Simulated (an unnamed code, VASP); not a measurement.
How long does r²SCAN take for Na2TlCl3?

The system is a crystal of composition Na2TlCl3. A relaxation of cell and atoms at the r²SCAN+rVV10 level (6 atoms, 8×8×8 k mesh) finished in 1.8 min in the unnamed code, on 2 threads of an AMD EPYC 7R13 (Zen 3).

Starting cell: 6 atoms, space group Immm, edges of 8.639 Å, angles of 155°, 141.3° and 46.6°, 28.29 Å³ per atom. Relaxation of cell and atoms, computed with the unnamed code. Settings: plane waves to 500 eV with PAW; an 8×8×8 k mesh; no spin polarisation. r²SCAN+rVV10 took 1.8 min on 2 threads of an AMD EPYC 7R13 (Zen 3). Result: relaxed volume 27.90 Å³/atom, gap 0.72 eV.

The cell is the same as at the start above. Single point with forces, stress and fields on a grid, run with VASP 6.6.1. Settings: plane waves to 500 eV with PAW (Cl, Na_pv, Tl_d); a 6×6×6 k mesh; no spin polarisation; PBEsol, with 1 MPI rank on an Intel Xeon. Result: gap 0.60 eV, pressure 0.0 GPa, largest force 0.011 eV/Å.

The r²SCAN+rVV10 run was launched with:
    dft run input.yaml --threads 2 --pin off --max-ram 29491MiB --backend cpu --events-out ev --progress --plain --runs-dir out

Each time is the wall time of a single run on a shared host, where other jobs can slow it. The unnamed code was a development build of December 2026, and later builds may differ in speed. Gaps are read on the k mesh, which can miss the band edges. The results hold for the settings shown, and need not be converged.
